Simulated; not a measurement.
# What B97M-V and PBE0-DH cost for C8H14O2

C8H14O2 has 24 atoms, and is taken here with a charge of −1 and with spin multiplicity 2. A run at the PBE0-DH/def2-TZVP level (394 basis functions) finished in 10 s, on one NVIDIA H100 GPU and 4 threads of an AMD EPYC 7R13 (Zen 3).

Neighbour distances: C–O 1.20 Å, C–C 1.50 to 1.53 Å, C–H 1.09 to 1.10 Å. Single points with forces, run with an electronic-structure code. Settings: unrestricted.
- B97M-V (def2-SVP, 210 functions): 22 s on 4 threads of an AMD EPYC 7R13 (Zen 3); energy −463.31613 hartree
- PBE0-DH (def2-TZVP, 394 functions; 10 frozen orbitals): 10 s on one NVIDIA H100 GPU and 4 threads of an AMD EPYC 7R13 (Zen 3); energy −463.34890 hartree

No ratio is drawn from the two times, since the runs differ in hardware and settings.

The PBE0-DH/def2-TZVP run was launched with `dft run in.yaml --threads 4 --pin off --events-out ev --progress --plain --max-ram 63488MiB --backend cuda --devices 0, --max-vram 37GiB`.

Each time is the wall time of a single run on a shared host, where other jobs can slow it. Other jobs may have used the GPU too. The program was a development build of December 2026, and later builds may differ in speed. Unless noted, its times include a search for a lower state from other starts. The results hold for the settings shown, and need not be converged.
